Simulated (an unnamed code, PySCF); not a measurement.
# Timings for C3H7FGe: BLYP, CCSD(T) and more

C3H7FGe (SMILES C[CH](C)[Ge][F]) has 12 atoms, and is taken here as neutral and with spin multiplicity 1. A run at the CCSD(T)/def2-TZVPP level (270 basis functions) finished in 3.9 min in the unnamed code, on 4 threads of an Intel Xeon Platinum 8488C (Sapphire Rapids).

Neighbour distances: Ge–F 1.77 Å, Ge–C 2.00 Å, C–C 1.52 to 1.53 Å, C–H 1.09 to 1.10 Å. Single points, computed with the unnamed code. Each one ran with 4 threads of an Intel Xeon Platinum 8488C (Sapphire Rapids).

| Method | Basis | Energy (hartree) | Correlation energy (hartree) | HOMO–LUMO gap (eV) | Dipole (D) | Wall time | Notes |
| --- | --- | --- | --- | --- | --- | --- | --- |
| BLYP-D4 | def2-TZVPP (270 functions) | −2295.49546 | – | 2.12 | – | 2.1 s |  |
| revPBE-D4 | def2-TZVPP (270 functions) | −2295.28853 | – | 2.22 | – | 2.1 s |  |
| B97M-V | def2-TZVPP (270 functions) | −2295.06655 | – | 2.53 | – | 8.0 s |  |
| r²SCAN-D4 | def2-TZVPP (270 functions) | −2295.36442 | – | 2.46 | 2.03 | 4.3 s | also forces |
| HSE06-D4 | def2-TZVPP (270 functions) | −2294.97970 | – | 3.30 | – | 4.9 s |  |
| PBE0-D4 | def2-TZVPP (270 functions) | −2294.99130 | – | 4.06 | – | 3.3 s |  |
| r²SCANh-D4 | def2-TZVPP (270 functions) | −2295.34640 | – | 3.17 | – | 5.5 s |  |
| PBE-QIDH | def2-TZVPP (270 functions) | −2294.62553 | – | – | – | 8.0 s | 13 frozen orbitals |
| MP2 | def2-QZVPP (527 functions) | −2293.97878 | −1.33457 | – | – | 39 s | 13 frozen orbitals |
| RPA@PBE | def2-TZVPP (270 functions) | −2294.14456 | −1.62315 | – | – | 7.0 s | 13 frozen orbitals |
| CCSD(T) | def2-TZVPP (270 functions) | −2293.67814 | −1.08631 | – | – | 3.9 min | 13 frozen orbitals |

At the same numerical settings on the same kind of machine, PBE-QIDH/def2-TZVPP took about 3.9 times as long as BLYP-D4/def2-TZVPP, RPA@PBE/def2-TZVPP about 3.4 times and CCSD(T)/def2-TZVPP about 110 times. No ratio to BLYP-D4/def2-TZVPP is drawn for r²SCAN-D4/def2-TZVPP or MP2/def2-QZVPP, since the runs differ in settings.

Neighbour distances: Ge–F 1.77 Å, Ge–C 2.00 Å, C–C 1.52 to 1.53 Å, C–H 1.09 to 1.10 Å. Single points, computed with PySCF 2.14.0. Each one ran with 1 thread of an Arm Neoverse V2.

| Method | Basis | Energy (hartree) | Correlation energy (hartree) | HOMO–LUMO gap (eV) | Dipole (D) | Notes |
| --- | --- | --- | --- | --- | --- | --- |
| SVWN5 | 6-31G* (102 functions) | −2290.18967 | – | 2.00 | 1.84 | also forces |
| TPSS | def2-SVP (123 functions) | −2294.97518 | – | 2.31 | 1.78 | also forces |
| HF | def2-SVP (123 functions) | −2292.06984 | – | 9.73 | 2.29 | also forces |
| PBE0 | def2-SVP (123 functions) | −2294.46633 | – | 4.09 | 1.95 | also forces |
| B2PLYP | def2-SVP (123 functions) | −2294.37532 | – | – | – | 13 frozen orbitals |
| CCSD(T) | cc-pVDZ (118 functions) | −2293.27197 | −0.79437 | – | – | 13 frozen orbitals |

The CCSD(T)/def2-TZVPP run was launched with `dft run in.yaml --threads 4 --pin off --events-out ev --progress --plain --max-ram 10444MiB`.

Each time is the wall time of a single run on a host shared with other jobs, which makes it rough. The times of the unnamed code are those of a development build of December 2026. Unless noted, its times include a search for a lower state from other starts. The results hold for the settings shown, and need not be converged.
